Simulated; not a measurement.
# C2H7LiO2Sn: results and run times by method

C2H7LiO2Sn has 13 atoms, and is taken here as neutral and with spin multiplicity 1. A run at the CCSD(T)/def2-SVP level (126 basis functions) took 57 s, on 2 threads of an Intel Xeon at 2.5 GHz (Skylake/Cascade Lake). Every run below took under a minute.

Neighbour distances include: Sn–O 2.16 to 2.18 Å, Li–Sn 2.85 Å, C–O 1.39 Å, C–C 1.52 Å. Single points, run with an electronic-structure code. Settings: core potential. Each one ran with 2 threads of an Intel Xeon at 2.5 GHz (Skylake/Cascade Lake).

| Method | Basis | Energy (hartree) | Correlation energy (hartree) | Wall time | Notes |
| --- | --- | --- | --- | --- | --- |
| MP2 | def2-TZVPP (291 functions) | −451.74374 | −1.20571 | 26 s | 8 frozen orbitals |
| CCSD(T) | def2-SVP (126 functions) | −451.11140 | −0.85472 | 57 s | 8 frozen orbitals |

No ratio is drawn from the two times, since the runs differ in settings.

Another geometry was used too. Neighbour distances include: Sn–O 2.24 to 2.27 Å, Li–Sn 2.84 Å, C–O 1.39 Å, C–C 1.52 Å. Single point, computed with an electronic-structure code. Settings: def2-SVP (126 functions); no search from other starts; core potential. r²SCAN-D4 took 6.6 s on 2 threads of an Intel Xeon at 2.5 GHz (Skylake/Cascade Lake). Result: energy −452.55829 hartree.

The CCSD(T)/def2-SVP run was launched with `dft run input.yaml --threads 2 --pin off --max-ram 4350MiB --events-out events.jsonl --progress --plain --runs-dir runs`.

Times are wall-clock times, each measured once on a shared host, where other jobs can slow it. The times of the program are those of a development build of December 2026. Unless noted, its times include a search for a lower state from other starts. The results hold for the settings shown, and need not be converged.
